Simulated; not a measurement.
# CH4BClO2: results and run times by method

CH4BClO2 has 9 atoms, and is taken here as neutral and with spin multiplicity 1. A run at the CCSD(T)/def2-TZVPP level (222 basis functions) finished in 2.9 min, on 4 threads of an AMD EPYC. Every run below took under five minutes.

Neighbour distances include: B–Cl 1.77 Å, C–O 1.46 Å, B–O 1.38 to 1.56 Å, B–C 1.63 Å. The geometry comes from a search for a transition state. Single points, run with an electronic-structure code. Each run used 4 threads of an AMD EPYC.

| Method | Basis | Energy (hartree) | Correlation energy (hartree) | HOMO–LUMO gap (eV) | Wall time | Notes |
| --- | --- | --- | --- | --- | --- | --- |
| LDA | def2-TZVPP (222 functions) | −672.93086 | – | – | 4.6 s |  |
| PBE-D4 | def2-TZVPP (222 functions) | −675.69782 | – | – | 5.5 s |  |
| B97M-V | def2-TZVPP (222 functions) | −675.96945 | – | – | 15 s |  |
| r²SCAN-D4 | def2-TZVPP (222 functions) | −675.98503 | – | – | 9.1 s |  |
| HF | STO-3G (33 functions) | −666.32982 | – | – | 0.46 s |  |
| B3LYP-D4 | def2-TZVPP (222 functions) | −676.15013 | – | – | 7.0 s |  |
| PBE0-D4 | def2-TZVPP (222 functions) | −675.73753 | – | 8.08 | 8.1 s |  |
| ωB97M-V | def2-TZVPP (222 functions) | −676.02648 | – | – | 15 s |  |
| PBE-QIDH | def2-TZVPP (222 functions) | −675.61671 | – | – | 13 s | 9 frozen orbitals |
| MP2 | def2-QZVPP (418 functions) | −675.25523 | −1.04472 | – | 38 s | 9 frozen orbitals |
| RPA@PBE | def2-TZVPP (222 functions) | −675.64560 | −1.51447 | – | 11 s | 9 frozen orbitals |
| CCSD(T) | def2-TZVPP (222 functions) | −675.22385 | −1.03577 | – | 2.9 min | 9 frozen orbitals |

On like hardware and at like settings, PBE-QIDH/def2-TZVPP took about 2.3 times as long as PBE-D4/def2-TZVPP, RPA@PBE/def2-TZVPP about 1.9 times and CCSD(T)/def2-TZVPP about 31 times. No ratio to PBE-D4/def2-TZVPP is drawn for MP2/def2-QZVPP, since the runs differ in settings.

The CCSD(T)/def2-TZVPP run was launched with `dft run in.yaml --threads 4 --pin off --events-out ev --progress --plain --max-ram 9574MiB`.

Each time is the wall time of a single run on a shared host, where other jobs can slow it. The program was a development build of December 2026, and later builds may differ in speed. Unless noted, its times include a search for a lower state from other starts. Results belong to these settings; their convergence is not shown here.
